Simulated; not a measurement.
LiTaO2: results and run times by method

The system is a crystal of composition LiTaO2. A relaxation of cell and atoms at the r²SCAN level (4 atoms, 6×6×6 k mesh) needed 56 s, on 1 thread of an Intel Xeon at 2.5 GHz (Skylake/Cascade Lake). Every run below took under a minute.

Starting cell: 4 atoms, space group R-3m, edges of 5.167 Å, angles of 33.3°, 9.24 Å³ per atom. Relaxations of cell and atoms, run with an electronic-structure code. Settings: a 6×6×6 k mesh; no spin polarisation.

Method  Basis        Relaxed volume (Å³/atom)  Gap (eV)  Wall time  Hardware
PBE     PAW, 420 eV  9.69                      none      18 s       1 thread, Intel Xeon at 2.7 GHz
PBEsol  PAW, 420 eV  9.36                      none      12 s       1 thread, Arm Neoverse V2
r²SCAN  PAW, 500 eV  9.42                      none      56 s       1 thread, Intel Xeon at 2.5 GHz (Skylake/Cascade Lake)

No ratio to PBE is drawn for r²SCAN, since the runs differ in hardware and settings.

The r²SCAN run was launched with:
    dft run input.yaml --threads 1 --pin off --max-ram 2560MiB --backend cpu --events-out ev --progress --plain --runs-dir out

Times are wall-clock times, each measured once on a host shared with other jobs, which makes it rough. The times of the program are those of a development build of December 2026. Results belong to these settings; their convergence is not shown here.
